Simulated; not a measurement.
# The cost of calculations on CH5BF3N

CH5BF3N has 11 atoms, and is taken here with a charge of −1 and with spin multiplicity 2. A run at the r²SCAN50/aug-pcseg-2 level (391 basis functions) needed 76 s, on 4 threads of an Arm Neoverse V1. Every run below took under five minutes.

Neighbour distances include: B–F 1.37 Å, C–N 1.47 Å, B–N 1.66 Å, N–H 1.02 Å. Single points, run with an electronic-structure code. Settings: unrestricted. Each run used 4 threads of an Arm Neoverse V1.

| Method | Basis | Energy (hartree) | Wall time | Notes |
| --- | --- | --- | --- | --- |
| revPBE-D4 | x2c-TZVPPall (256 functions) | −420.78214 | 5.5 s | also forces |
| r²SCAN50 | aug-pcseg-2 (391 functions) | −420.34928 | 76 s |  |

No cost ratio is given, since the runs differ in settings.

The r²SCAN50/aug-pcseg-2 run was launched with `dft run in.yaml --threads 4 --pin off --events-out ev --progress --plain --max-ram 10444MiB`.

Times are wall-clock times, each measured once on a shared host, where other jobs can slow it. The program was a development build of December 2026, and later builds may differ in speed. Unless noted, its times include a search for a lower state from other starts. The results hold for the settings shown, and need not be converged.
